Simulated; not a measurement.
# Timings for AsH: PBE, CCSDTQ and more

AsH has 2 atoms, and is taken here as neutral and with spin multiplicity 5, which need not be its ground state. A run at the CCSDTQ/cc-pVTZ level (57 basis functions) needed 15 s, on one NVIDIA H100 GPU and 2 threads of an AMD EPYC 7R13 (Zen 3).

Neighbour distances: As–H 1.53 Å. Single points, run with an electronic-structure code.

| Method | Basis | Energy (hartree) | Correlation energy (hartree) | Dipole (D) | Wall time | Hardware | Notes |
| --- | --- | --- | --- | --- | --- | --- | --- |
| PBE | aug-cc-pVDZ (45 functions) | −2235.81813 | – | – | 2.7 s | 1 thread, Intel Xeon at 2.5 GHz | unrestricted |
| B97M-V | aug-cc-pVDZ (45 functions) | −2235.73460 | – | – | 7.5 s | 1 thread, Intel Xeon at 2.5 GHz | unrestricted |
| r²SCAN | aug-cc-pVDZ (45 functions) | −2236.14754 | – | 0.11 | 5.0 s | 1 thread, Intel Xeon at 2.5 GHz | unrestricted; also forces |
| HF | aug-cc-pVDZ (45 functions) | −2234.52313 | – | – | 2.0 s | 1 thread, Intel Xeon at 2.5 GHz | unrestricted |
| B3LYP | aug-cc-pVDZ (45 functions) | −2236.19323 | – | – | 3.5 s | 1 thread, Intel Xeon at 2.5 GHz | unrestricted |
| PBE0 | def2-QZVPP (119 functions) | −2235.95966 | – | – | 2.5 s | 1 thread, Arm Neoverse V2 | unrestricted |
| ωB97M-V | aug-cc-pVDZ (45 functions) | −2236.02343 | – | 0.32 | 10 s | 1 thread, Intel Xeon at 2.5 GHz | unrestricted; also forces |
| B2PLYP | aug-cc-pVDZ (45 functions) | −2235.73408 | – | – | 4.0 s | 1 thread, Intel Xeon at 2.5 GHz | 14 frozen orbitals; unrestricted |
| RPA@PBE | aug-cc-pVDZ (45 functions) | −2234.65171 | −0.14329 | – | 4.7 s | 1 thread, Intel Xeon at 2.5 GHz | 14 frozen orbitals; unrestricted |
| CCSD(T) | cc-pVTZ (57 functions) | −2234.68874 | −0.09686 | – | 2.9 s | 1 thread, AMD EPYC 7R13 (Zen 3) | 14 frozen orbitals; unrestricted; also forces |
| CCSDT(Q) | aug-cc-pVDZ (45 functions) | −2234.60608 | −0.08296 | – | 15 s | 1 thread, Intel Xeon at 2.5 GHz | 14 frozen orbitals; unrestricted |
| CCSDTQ | cc-pVTZ (57 functions) | −2234.68868 | −0.10020 | – | 15 s | 1 × NVIDIA H100 + 2 threads, AMD EPYC 7R13 (Zen 3) | 14 frozen orbitals; restricted open-shell |

No ratio to PBE/aug-cc-pVDZ is drawn for the higher levels, because of different hardware or settings or searches for a lower state. A busy host probably lengthened the runs of PBE/aug-cc-pVDZ, B3LYP/aug-cc-pVDZ and RPA@PBE/aug-cc-pVDZ.

The CCSDTQ/cc-pVTZ run was launched with `dft run in.yaml --threads 2 --pin off --events-out ev --progress --plain --max-ram 16896MiB --backend cuda --devices 0, --max-vram 18GiB`.

Times are wall-clock times, each measured once on a shared host, where other jobs can slow it. Other jobs may have used the GPU too. The program was a development build of December 2026, and later builds may differ in speed. Unless noted, its times include a search for a lower state from other starts. The results hold for the settings shown, and need not be converged.
